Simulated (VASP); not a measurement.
# How long does r²SCAN take for RbBH4?

The system is a crystal of composition RbBH4. A run at the r²SCAN level (6 atoms, 6×6×6 k mesh) took 65 s in VASP, with 1 MPI rank on an Intel Xeon 6975P-C (Granite Rapids). Every run below took under five minutes.

Cell: 6 atoms, space group C222, edges of 3.714, 3.714 and 3.910 Å, angles of 90°, 90° and 92.5°, 8.98 Å³ per atom. Single points with forces and stress, run with VASP 6.6.1. Settings: plane waves to 520 eV with PAW (B, H, Rb_sv); a 6×6×6 k mesh; no spin polarisation. Each one ran with 1 MPI rank on an Intel Xeon 6975P-C (Granite Rapids).
- PBE (also field gradients): 25 s; gap 5.37 eV, pressure 22.5 GPa, largest force 1.934 eV/Å
- r²SCAN: 65 s; gap 5.88 eV, pressure 21.3 GPa, largest force 1.801 eV/Å

No cost ratio is given, since the runs differ in settings. From PBE to r²SCAN the gap goes from 5.37 to 5.88 eV. The forces show that the atoms are well away from equilibrium. The time of r²SCAN includes a first step with PBE, which took 15 s.

Each step of the r²SCAN run was launched with `mpirun -np 1 vasp_std > vasp.out`.

Times are wall-clock times, each measured once on a host shared with other jobs, which makes it rough. Gaps are read on the k mesh, which can miss the band edges. Results belong to these settings; their convergence is not shown here.
